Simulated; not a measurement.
# What PBE and CCSD(T) cost for C2H7FNSn

C2H7FNSn has 12 atoms, and is taken here as neutral and with spin multiplicity 2. A run at the CCSD(T)/def2-TZVPP level (272 basis functions) took 50 s, on one NVIDIA H100 GPU and 1 thread of an AMD EPYC 7R13 (Zen 3). Every run below took under a minute.

Neighbour distances include: Sn–F 1.97 Å, Sn–N 2.12 Å, C–N 1.43 to 1.44 Å, Sn–H 1.77 Å. Single points, run with an electronic-structure code. Settings: unrestricted; core potential. Each run used one NVIDIA H100 GPU and 1 thread of an AMD EPYC 7R13 (Zen 3).

| Method | Basis | Energy (hartree) | Correlation energy (hartree) | Wall time | Notes |
| --- | --- | --- | --- | --- | --- |
| PBE | def2-TZVP (216 functions) | −449.14011 | – | 5.5 s |  |
| r²SCAN | def2-TZVP (216 functions) | −449.37489 | – | 6.0 s |  |
| B3LYP | def2-TZVP (216 functions) | −449.49550 | – | 4.5 s |  |
| PBE0 | def2-TZVP (216 functions) | −449.15646 | – | 8.5 s |  |
| ωB97M-V | def2-TZVP (216 functions) | −449.25969 | – | 12 s |  |
| B2PLYP | def2-TZVP (216 functions) | −448.95150 | – | 13 s | 13 frozen orbitals |
| MP2 | def2-QZVPP (520 functions) | −448.11031 | −0.96062 | 17 s | 13 frozen orbitals |
| CCSD(T) | def2-TZVPP (272 functions) | −448.11874 | −0.98302 | 50 s | 13 frozen orbitals |

No ratio to PBE/def2-TZVP is drawn for the higher levels, because of different settings or searches for a lower state. The T1 diagnostic reaches 0.049, so coupled cluster is less dependable here than usual.

The CCSD(T)/def2-TZVPP run was launched with `dft run in.yaml --threads 1 --pin off --events-out ev --progress --plain --max-ram 16896MiB --backend cuda --devices 0, --max-vram 18GiB`.

Times are wall-clock times, each measured once on a host shared with other jobs, which makes it rough. Other jobs may have used the GPU too. The program was a development build of December 2026, and later builds may differ in speed. Unless noted, its times include a search for a lower state from other starts. Results belong to these settings; their convergence is not shown here.
